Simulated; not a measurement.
# AlBH2F2 at 8 levels of theory: results, times and hardware

AlBH2F2 has 6 atoms, and is taken here with a charge of +1 and with spin multiplicity 2. A run at the CCSD(T)/def2-TZVPP level (163 basis functions) finished in 1.8 min, on 2 threads of an Arm Neoverse V2.

Neighbour distances include: Al–F 1.66 Å, Al–B 2.16 Å, B–F 1.33 Å, Al–H 1.58 Å. Single points, run with an electronic-structure code. Settings: unrestricted. Each one ran with 2 threads of an Arm Neoverse V2.

| Method | Basis | Energy (hartree) | Correlation energy (hartree) | Wall time | Notes |
| --- | --- | --- | --- | --- | --- |
| PBE-D4 | def2-TZVPP (163 functions) | −467.63776 | – | 2.9 s |  |
| r²SCAN-D4 | def2-TZVPP (163 functions) | −467.87617 | – | 5.5 s |  |
| B3LYP-D4 | def2-TZVPP (163 functions) | −468.03339 | – | 3.4 s |  |
| PBE0-D4 | def2-TZVPP (163 functions) | −467.65438 | – | 3.3 s |  |
| ωB97M-V | def2-TZVPP (163 functions) | −467.91310 | – | 12 s |  |
| B2PLYP | def2-TZVPP (163 functions) | −467.75187 | – | 7.0 s | 8 frozen orbitals |
| MP2 | def2-QZVPP (301 functions) | −467.22298 | −0.70666 | 19 s | 8 frozen orbitals |
| CCSD(T) | def2-TZVPP (163 functions) | −467.18707 | −0.68922 | 1.8 min | 8 frozen orbitals |

No ratio to PBE-D4/def2-TZVPP is drawn for the higher levels, because of different settings or searches for a lower state.

The CCSD(T)/def2-TZVPP run was launched with `dft run in.yaml --threads 2 --pin off --events-out ev --progress --plain --max-ram 4352MiB`.

Times are wall-clock times, each measured once on a host shared with other jobs, which makes it rough. The program was a development build of December 2026, and later builds may differ in speed. Unless noted, its times include a search for a lower state from other starts. Results belong to these settings; their convergence is not shown here.
